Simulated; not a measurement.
# The cost of calculations on CHFGeSn

CHFGeSn has 5 atoms, and is taken here as neutral and with spin multiplicity 1. A run at the CCSD(T)/def2-SVP level (91 basis functions) finished in 47 s, on 1 thread of an AMD EPYC (Zen 3).

Neighbour distances: Sn–F 1.97 Å, Sn–C 2.19 Å, Ge–C 1.77 Å, C–H 1.10 Å. Single points, run with an electronic-structure code. Settings: core potential. Each run used 1 thread of an AMD EPYC (Zen 3).
- PBE0 (def2-TZVPD, 196 functions; also forces): 30 s; energy −2429.50761 hartree, HOMO–LUMO gap 4.14 eV, dipole 3.08 D
- MP2 (def2-TZVPP, 174 functions; 15 frozen orbitals): 36 s; energy −2427.59725 hartree, correlation energy −0.94791 hartree
- CCSD(T) (def2-SVP, 91 functions; 15 frozen orbitals): 47 s; energy −2426.85770 hartree, correlation energy −0.65646 hartree

No ratio to PBE0/def2-TZVPD is drawn for MP2/def2-TZVPP or CCSD(T)/def2-SVP, since the runs differ in settings.

Another geometry was used too. Neighbour distances: Sn–F 2.07 Å, Sn–C 2.21 Å, Ge–C 1.80 Å, C–H 1.09 Å. Single point, run with an electronic-structure code. Settings: def2-SVP (91 functions); no search from other starts; core potential. r²SCAN-D4 took 7.2 s on 1 thread of an AMD EPYC (Zen 3). Result: energy −2429.46772 hartree.

The CCSD(T)/def2-SVP run was launched with `dft run input.yaml --threads 1 --pin off --max-ram 2610MiB --events-out events.jsonl --progress --plain --runs-dir runs`.

Times are wall-clock times, each measured once on a shared host, where other jobs can slow it. The program was a development build of December 2026, and later builds may differ in speed. Unless noted, its times include a search for a lower state from other starts. Results belong to these settings; their convergence is not shown here.
